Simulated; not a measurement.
# The cost of calculations on Rb4

Rb4 has 4 atoms, and is taken here as neutral and with spin multiplicity 5, which need not be its ground state. A run at the RPA@PBE/def2-TZVP level (132 basis functions) took 6.5 s, on 4 threads of an Arm Neoverse V1, building on an earlier run. Every run below took under a minute.

Neighbour distances: Rb–Rb 5.21 Å. No bond of normal length joins Rb2, Rb and Rb, which come within 5.51 Å. Single points, computed with an electronic-structure code. Settings: unrestricted; no search from other starts. Each one ran with 4 threads of an Arm Neoverse V1.

| Method | Basis | Energy (hartree) | Correlation energy (hartree) | Wall time | Notes |
| --- | --- | --- | --- | --- | --- |
| PBE | def2-TZVP (132 functions) | −96.33679 | – | 4.5 s | core potential; started from an earlier run |
| revPBE | def2-TZVP (132 functions) | −96.44402 | – | 4.3 s | core potential; started from an earlier run |
| r²SCAN | def2-TZVP (132 functions) | −96.39557 | – | 9.5 s | core potential; started from an earlier run |
| HF | STO-3G (88 functions) | −11630.41806 | – | 0.95 s |  |
| LC-ωPBE | def2-TZVP (132 functions) | −96.42962 | – | 14 s | core potential; started from an earlier run |
| PBE0 | def2-TZVP (132 functions) | −96.33402 | – | 5.5 s | core potential; started from an earlier run |
| ωB97M-V | def2-TZVP (132 functions) | −96.08683 | – | 23 s | core potential; started from an earlier run |
| RPA@PBE | def2-TZVP (132 functions) | −95.69109 | −0.49646 | 6.5 s | no frozen orbitals; core potential; started from an earlier run |

No ratio to PBE/def2-TZVP is drawn for the higher levels, because of a start from an earlier run.

The RPA@PBE/def2-TZVP run was launched with `dft run in.yaml --threads 4 --pin off --events-out ev --progress --plain --max-ram 3916MiB`.

Each time is the wall time of a single run on a host shared with other jobs, which makes it rough. The times of the program are those of a development build of December 2026. The results hold for the settings shown, and need not be converged.
